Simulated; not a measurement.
Timings for C8Cd: PBE, RPA@PBE and more

C8Cd has 9 atoms, and is taken here with a charge of −1 and with spin multiplicity 2. A run at the RPA@PBE/def2-TZVPD level (336 basis functions) took 46 s, on 4 threads of an Arm Neoverse V2, building on an earlier run. Every run below took under five minutes.

Neighbour distances: Cd–C 2.15 Å, C–C 1.24 to 1.42 Å. Single points, run with an electronic-structure code. Settings: unrestricted; no search from other starts. Hardware for each run: 4 threads of an Arm Neoverse V2.

Method     Basis                       Energy (hartree)  Correlation energy (hartree)  Wall time  Notes
PBE-D4     def2-TZVPD (336 functions)  −472.06357        –                             11 s       core potential; started from an earlier run; also forces
revPBE-D4  def2-TZVPD (336 functions)  −472.44554        –                             10 s       core potential; started from an earlier run
B97M-V     def2-TZVPD (336 functions)  −472.42891        –                             37 s       core potential; started from an earlier run
r²SCAN-D4  def2-TZVPD (336 functions)  −472.29789        –                             53 s       core potential; started from an earlier run
HF         STO-3G (67 functions)       −5710.23179       –                             1.1 s
B3LYP-D4   def2-TZVPD (336 functions)  −472.47465        –                             70 s       core potential; started from an earlier run
PBE0-D4    def2-TZVPD (336 functions)  −472.02501        –                             81 s       core potential; started from an earlier run
MP2        def2-TZVPD (336 functions)  −471.20769        −1.64593                      38 s       8 frozen orbitals; core potential; started from an earlier run
RPA@PBE    def2-TZVPD (336 functions)  −471.95133        −2.55698                      46 s       8 frozen orbitals; core potential; started from an earlier run

No ratio to PBE-D4/def2-TZVPD is drawn for the higher levels, since the runs differ in settings. The highest filled level lies above zero in at least one run, where the extra charge is then held only by the finite basis. ⟨S²⟩ of the unrestricted determinant reaches 2.65, against 0.75 for a pure spin state.

The RPA@PBE/def2-TZVPD run was launched with:
    dft run in.yaml --threads 4 --pin off --events-out ev --progress --plain --max-ram 4787MiB

Times are wall-clock times, each measured once on a host shared with other jobs, which makes it rough. The times of the program are those of a development build of December 2026. Results belong to these settings; their convergence is not shown here.
